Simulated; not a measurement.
# C4H12GeN2: results and run times by method

C4H12GeN2 (SMILES C[N](C)[Ge][N](C)C) has 19 atoms, and is taken here as neutral and with spin multiplicity 1. A run at the CCSD(T)/def2-TZVPP level (402 basis functions) took 21 s, on one NVIDIA H100 GPU and 2 threads of an AMD EPYC 7R13 (Zen 3). Every run below took under a minute.

Neighbour distances: Ge–N 1.85 Å, C–N 1.44 Å, C–H 1.09 to 1.10 Å. Single points, run with an electronic-structure code. Hardware for each run: one NVIDIA H100 GPU and 2 threads of an AMD EPYC 7R13 (Zen 3).

| Method | Basis | Energy (hartree) | Correlation energy (hartree) | HOMO–LUMO gap (eV) | Dipole (D) | Wall time | Notes |
| --- | --- | --- | --- | --- | --- | --- | --- |
| LDA | def2-TZVPP (402 functions) | −2340.70257 | – | 2.99 | – | 4.4 s |  |
| revPBE-D4 | def2-TZVPP (402 functions) | −2346.06477 | – | 3.07 | – | 3.8 s |  |
| B97M-V | def2-TZVPP (402 functions) | −2345.85094 | – | 3.44 | – | 9.5 s |  |
| r²SCAN-D4 | def2-TZVPP (402 functions) | −2346.08939 | – | 3.31 | 1.34 | 9.0 s | also forces |
| BHLYP-D4 | def2-TZVPP (402 functions) | −2346.08566 | – | 6.84 | – | 4.6 s |  |
| HSE06-D4 | def2-TZVPP (402 functions) | −2345.66785 | – | 4.16 | – | 7.0 s |  |
| PBE0-D4 | def2-TZVPP (402 functions) | −2345.68398 | – | 4.93 | – | 8.0 s |  |
| PBE-QIDH | def2-TZVPP (402 functions) | −2345.30418 | – | – | – | 7.5 s | 15 frozen orbitals |
| MP2 | def2-QZVPP (791 functions) | −2344.57672 | −1.71048 | – | – | 13 s | 15 frozen orbitals |
| RPA@PBE | def2-TZVPP (402 functions) | −2344.95099 | −2.23238 | – | – | 10 s | 15 frozen orbitals |
| CCSD(T) | def2-TZVPP (402 functions) | −2344.29673 | −1.48547 | – | – | 21 s | 15 frozen orbitals |

No ratio to LDA/def2-TZVPP is drawn for the higher levels, because of different settings or a GPU on a shared host.

The CCSD(T)/def2-TZVPP run was launched with `dft run in.yaml --threads 2 --pin off --events-out ev --progress --plain --max-ram 32768MiB --backend cuda --devices 0, --max-vram 18GiB`.

Times are wall-clock times, each measured once on a host shared with other jobs, which makes it rough. Other jobs may have used the GPU too. The program was a development build of December 2026, and later builds may differ in speed. Unless noted, its times include a search for a lower state from other starts. Results belong to these settings; their convergence is not shown here.
